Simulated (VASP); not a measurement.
# Ca2VO4: results and run times by method

The system is a crystal of composition Ca2VO4. A run at the r²SCAN+U level (7 atoms, 5×5×5 k mesh) took 15 min in VASP, with 1 MPI rank on an AMD EPYC (Zen 5).

Starting cell: 7 atoms, space group I4/mmm, edges of 6.576 Å, angles of 147.8°, 147.8° and 46.1°, 11.48 Å³ per atom. Relaxation of cell and atoms, computed with VASP 6.6.1. Further output: populations. Settings: plane waves to 600 eV with PAW (Ca_sv, O, V_sv); an 8×8×8 k mesh; spin-polarised. PBEsol+U (U = 3.25 eV on V) took 25 min with 4 MPI ranks on an Intel Xeon Platinum 8375C (Ice Lake). Result: relaxed volume 11.86 Å³/atom, no gap, net moment 1.00 μB.

Another cell: 7 atoms, space group I4/mmm, edges of 3.666, 3.666 and 6.541 Å, angles of 73.7°, 73.7° and 90°, 11.53 Å³ per atom. Single point with forces and stress, computed with VASP 6.6.1. Settings: plane waves to 660 eV with PAW (Ca_sv, O, V_sv); a 5×5×5 k mesh; no spin polarisation; symmetry off. r²SCAN+U (U = 3.83 eV on V) took 15 min with 1 MPI rank on an AMD EPYC (Zen 5). Result: no gap, pressure 10.7 GPa, largest force 1.715 eV/Å.

The forces show that the atoms are well away from equilibrium. The time of r²SCAN+U includes a first step with PBE, which took 3.8 min.

Each step of the r²SCAN+U run was launched with `mpirun -np 1 vasp_std > vasp.out`.

Times are wall-clock times, each measured once on a shared host, where other jobs can slow it. The results hold for the settings shown, and need not be converged.
